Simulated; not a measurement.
# How long does PBE0 take for C3H4In?

C3H4In (SMILES [CH2+]C#[C][InH2]) has 8 atoms, and is taken here with a charge of +1 and with spin multiplicity 1. A geometry optimisation at the PBE0-D4/def2-SVP level (88 basis functions) finished in 22 s, on 1 thread of an Intel Xeon Platinum 8488C (Sapphire Rapids). Every run below took under five minutes.

Neighbour distances at the start: In–C 2.23 Å, C–C 1.27 to 1.35 Å, In–H 1.71 Å, C–H 1.11 Å. Geometry optimisations, run with an electronic-structure code. Settings: core potential. Each one ran with 1 thread of an Intel Xeon Platinum 8488C (Sapphire Rapids).

| Method | Basis | Energy (hartree) | Correlation energy (hartree) | Wall time |
| --- | --- | --- | --- | --- |
| PBE0-D4 | def2-SVP (88 functions) | −306.20093 | – | 22 s |
| MP2 | def2-TZVP | −305.50464 | −0.69551 | 83 s |

No ratio is drawn from the two times, since the runs differ in settings.

The PBE0-D4/def2-SVP run was launched with `dft run input.yaml --threads 1 --pin off --max-ram 2560MiB --backend cpu --events-out ev --progress --plain --runs-dir out`.

Times are wall-clock times, each measured once on a host shared with other jobs, which makes it rough. The times of the program are those of a development build of December 2026. Unless noted, its times include a search for a lower state from other starts. Results belong to these settings; their convergence is not shown here.
